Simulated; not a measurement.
# SiN2H6 at 2 levels of theory: results, times and hardware

SiN2H6 has 9 atoms, and is taken here as neutral and with spin multiplicity 1. A geometry optimisation at the PBE0-D4/def2-mTZVP level (78 basis functions) finished in 33 s, on 2 threads of an Arm Neoverse V2. Every run below took under a minute.

Neighbour distances at the start: Si–N 1.72 Å, N–H 1.01 Å, H–H 0.69 Å. No bond of normal length joins SiN2H4 and H2, which come within 2.73 Å. Geometry optimisation, run with an electronic-structure code. Settings: def2-mTZVP (78 functions). PBE0-D4 took 33 s on 2 threads of an Arm Neoverse V2. Result: energy −402.39114 hartree, dipole 2.17 D.

Neighbour distances at the start: Si–N 1.71 Å, N–H 0.99 to 1.00 Å, H–H 0.70 Å. No bond of normal length joins SiN2H4 and H2, which come within 2.67 Å. Geometry optimisation, run with an electronic-structure code. Settings: def2-TZVP (135 functions). HF took 10 s on 4 threads of an Arm Neoverse V2. Result: energy −401.38811 hartree, dipole 2.33 D.

The PBE0-D4/def2-mTZVP run was launched with `dft run input.yaml --threads 2 --pin off --max-ram 3072MiB --backend cpu --events-out ev --progress --plain --runs-dir out`.

Each time is the wall time of a single run on a shared host, where other jobs can slow it. The times of the program are those of a development build of December 2026. Unless noted, its times include a search for a lower state from other starts. The results hold for the settings shown, and need not be converged.
